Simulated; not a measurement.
# What PBE and CCSD(T) cost for GaH2SeCl

GaH2SeCl (SMILES [Cl][GaH][SeH]) has 5 atoms, and is taken here as neutral and with spin multiplicity 1. A run at the CCSD(T)/def2-TZVPP level (166 basis functions) finished in 5.7 min, on 4 threads of an Arm Neoverse N1. Every run below took under ten minutes.

Neighbour distances: Ga–Se 2.36 Å, Ga–Cl 2.17 Å, Se–H 1.44 Å, Ga–H 1.70 Å. The geometry need not be a minimum. Single points with forces, run with an electronic-structure code. Settings: def2-TZVPP (166 functions). Each one ran with 4 threads of an Arm Neoverse N1.

| Method | Energy (hartree) | Correlation energy (hartree) | HOMO–LUMO gap (eV) | Dipole (D) | Wall time | Notes |
| --- | --- | --- | --- | --- | --- | --- |
| PBE-D4 | −4787.06735 | – | – | 1.53 | 2.2 s |  |
| r²SCAN-D4 | −4787.85551 | – | – | 1.61 | 5.5 s |  |
| PBE0-D4 | −4787.22116 | – | 5.96 | 1.62 | 4.7 s |  |
| r²SCANh-D4 | −4787.84019 | – | – | 1.64 | 7.0 s |  |
| ωB97M-V | −4787.63841 | – | – | 1.57 | 12 s |  |
| CCSD(T) | −4784.59509 | −0.73300 | – | – | 5.7 min | 23 frozen orbitals |

At the same numerical settings on the same kind of machine, r²SCAN-D4 took about 2.6 times as long as PBE-D4, ωB97M-V about 5.3 times and CCSD(T) about 160 times.

Neighbour distances at the start: Ga–Se 2.33 Å, Ga–Cl 2.18 Å, Se–H 1.49 Å, Ga–H 1.56 Å. Geometry optimisations, run with an electronic-structure code. Settings: def2-SVPD (122 functions). Each one ran with 1 thread of an Arm Neoverse N1.

| Method | Energy (hartree) | Correlation energy (hartree) | Dipole (D) | Wall time |
| --- | --- | --- | --- | --- |
| HF | −4783.17724 | – | 2.56 | 52 s |
| PBE0-D4 | −4786.54181 | – | 2.40 | 60 s |
| MP2 | −4783.77794 | −0.60099 | – | 2.1 min |

No ratio to HF is drawn for PBE0-D4 or MP2, because of possibly different numbers of steps.

The CCSD(T)/def2-TZVPP run was launched with `dft run in.yaml --threads 4 --pin off --events-out ev --progress --plain --max-ram 5222MiB`.

Times are wall-clock times, each measured once on a host shared with other jobs, which makes it rough. The program was a development build of December 2026, and later builds may differ in speed. Unless noted, its times include a search for a lower state from other starts. The results hold for the settings shown, and need not be converged.
